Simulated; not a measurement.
How long does CCSD(T) take for CHOS2?

CHOS2 (SMILES S[C+]1OS1) has 5 atoms, and is taken here with a charge of +1 and with spin multiplicity 1. A run at the CCSD(T)/def2-TZVPP level (160 basis functions) finished in 35 s, on 2 threads of an Arm Neoverse V1. Every run below took under a minute.

Neighbour distances: S–O 1.84 Å, C–S 1.65 to 1.67 Å, C–O 1.28 Å, S–H 1.36 Å. Single points, run with an electronic-structure code. Settings: def2-TZVPP (160 functions). Hardware for each run: 2 threads of an Arm Neoverse V1.

Method     Energy (hartree)  Correlation energy (hartree)  HOMO–LUMO gap (eV)  Wall time  Notes
PBE-D4     −909.55781        –                             –                   1.8 s
r²SCAN-D4  −909.89299        –                             –                   3.9 s
B3LYP-D4   −910.03770        –                             –                   2.7 s
PBE0-D4    −909.60193        –                             4.53                2.6 s
ωB97M-V    −909.92871        –                             –                   9.0 s
CCSD(T)    −908.84395        −0.78473                      –                   35 s       12 frozen orbitals

With matching settings and hardware, r²SCAN-D4 took about 2.2 times as long as PBE-D4, ωB97M-V about 5.1 times and CCSD(T) about 20 times.

The CCSD(T) run was launched with:
    dft run in.yaml --threads 2 --pin off --events-out ev --progress --plain --max-ram 4352MiB

Each time is the wall time of a single run on a host shared with other jobs, which makes it rough. The times of the program are those of a development build of December 2026. Unless noted, its times include a search for a lower state from other starts. The results hold for the settings shown, and need not be converged.
